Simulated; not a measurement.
# The cost of calculations on K6S3

K6S3 has 9 atoms, and is taken here as neutral and with spin multiplicity 1. A run at the MP2/def2-TZVP level (309 basis functions) took 46 s, on 4 threads of an Arm Neoverse N1, building on an earlier run.

Neighbour distances: K–K 3.99 to 4.69 Å, K–S 3.02 to 3.83 Å, S–S 2.13 Å. Single points, computed with an electronic-structure code. Settings: def2-TZVP (309 functions); no search from other starts; started from an earlier run. Each one ran with 4 threads of an Arm Neoverse N1.

| Method | Energy (hartree) | Correlation energy (hartree) | HOMO–LUMO gap (eV) | Dipole (D) | Wall time | Notes |
| --- | --- | --- | --- | --- | --- | --- |
| PBE-D4 | −4792.54946 | – | 0.45 | 6.93 | 23 s | also forces |
| r²SCAN-D4 | −4794.04189 | – | 0.57 | – | 47 s |  |
| PBE0-D4 | −4792.92089 | – | 1.18 | – | 56 s |  |
| r²SCANh-D4 | −4794.03919 | – | 0.84 | – | 66 s |  |
| PBE-QIDH | −4792.05354 | – | – | – | 59 s | 45 frozen orbitals |
| MP2 | −4789.26366 | −1.54042 | – | – | 46 s | 45 frozen orbitals |

No ratio to PBE-D4 is drawn for the higher levels, since the runs differ in settings.

The MP2 run was launched with `dft run in.yaml --threads 4 --pin off --events-out ev --progress --plain --max-ram 8704MiB`.

Times are wall-clock times, each measured once on a shared host, where other jobs can slow it. The times of the program are those of a development build of December 2026. Results belong to these settings; their convergence is not shown here.
